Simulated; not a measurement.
# The cost of calculations on C4H11NbS3

C4H11NbS3 has 19 atoms, and is taken here as neutral and with spin multiplicity 3, which need not be its ground state. A run at the PBE0-D4/def2-TZVP level (341 basis functions) finished in 9.5 s, on one NVIDIA H100 GPU and 2 threads of an AMD EPYC 7R13 (Zen 3). Every run below took under a minute.

Neighbour distances include: Nb–S 2.36 to 2.37 Å, Nb–C 1.90 Å, C–S 1.84 to 1.85 Å, Nb–H 2.22 Å. Single points, computed with an electronic-structure code. Settings: def2-TZVP (341 functions); unrestricted; no search from other starts; core potential. Each run used one NVIDIA H100 GPU and 2 threads of an AMD EPYC 7R13 (Zen 3).
- PBE-D4 (started from an earlier run): 10 s; energy −1410.00821 hartree
- r²SCAN-D4 (started from an earlier run): 13 s; energy −1410.56252 hartree
- PBE0-D4: 9.5 s; energy −1410.08698 hartree

No ratio to PBE-D4 is drawn for r²SCAN-D4 or PBE0-D4, because of different settings or a start from an earlier run.

The PBE0-D4 run was launched with `dft run in.yaml --threads 2 --pin off --events-out ev --progress --plain --max-ram 32768MiB --backend cuda --devices 0, --max-vram 18GiB`.

Each time is the wall time of a single run on a shared host, where other jobs can slow it. Other jobs may have used the GPU too. The times of the program are those of a development build of December 2026. Results belong to these settings; their convergence is not shown here.
